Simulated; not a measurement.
# Timings for C5H8OSi: r²SCAN and PBE0

C5H8OSi (SMILES OC1=C([SiH3])CC=C1) has 15 atoms, and is taken here as neutral and with spin multiplicity 3, which need not be its ground state. A run at the PBE0/def2-SVPD level (211 basis functions) took 9.3 s, on 2 threads of an Intel Xeon 6975P-C (Granite Rapids). Every run below took under ten seconds.

Neighbour distances include: Si–C 1.85 Å, C–O 1.35 Å, C–C 1.35 to 1.52 Å, Si–H 1.50 Å. Single point, run with an electronic-structure code. Settings: def2-SVPD (211 functions); unrestricted. PBE0 took 9.3 s on 2 threads of an Intel Xeon 6975P-C (Granite Rapids). Result: energy −559.21037 hartree.

Another geometry was used too. Neighbour distances include: Si–C 1.86 Å, C–O 1.35 Å, C–C 1.34 to 1.50 Å, Si–H 1.47 Å. Single point, computed with an electronic-structure code. Settings: def2-SVP (142 functions); unrestricted; no search from other starts. r²SCAN-D4 took 3.9 s on 2 threads of an Intel Xeon 6975P-C (Granite Rapids). Result: energy −559.44757 hartree.

The PBE0/def2-SVPD run was launched with `dft run input.yaml --threads 2 --pin off --max-ram 5220MiB --events-out events.jsonl --progress --plain --runs-dir runs`.

Each time is the wall time of a single run on a host shared with other jobs, which makes it rough. The program was a development build of December 2026, and later builds may differ in speed. Unless noted, its times include a search for a lower state from other starts. Results belong to these settings; their convergence is not shown here.
